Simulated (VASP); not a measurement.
# AmN: results and run times by method

The system is a crystal of composition AmN. A run at the r²SCAN level (2 atoms, 12×12×12 k mesh) needed 13 min in VASP, with 1 MPI rank on an AMD EPYC 7R13 (Zen 3).

Cell: 2 atoms, space group Fm-3m, edges of 3.534 Å, angles of 60°, 15.60 Å³ per atom. Single points, run with VASP 6.6.1. Settings: a 12×12×12 k mesh. Each run used 1 MPI rank on an AMD EPYC 7R13 (Zen 3).
- PBE (plane waves to 600 eV with PAW (Am, N); no spin polarisation): 61 s; no gap, pressure −24.7 GPa
- r²SCAN (plane waves to 800 eV with PAW (Am, N); spin-polarised; also populations): 13 min; no gap, pressure −1.0 GPa, net moment 6.00 μB

No cost ratio is given, since the runs differ in settings. The time of r²SCAN includes a first step with PBE, which took 3.2 min. A busy host probably lengthened the runs of PBE and r²SCAN.

Each step of the r²SCAN run was launched with `mpirun -np 1 vasp_std > vasp.out`.

Times are wall-clock times, each measured once on a shared host, where other jobs can slow it. Some runs may not have reached the lowest state. The results hold for the settings shown, and need not be converged.
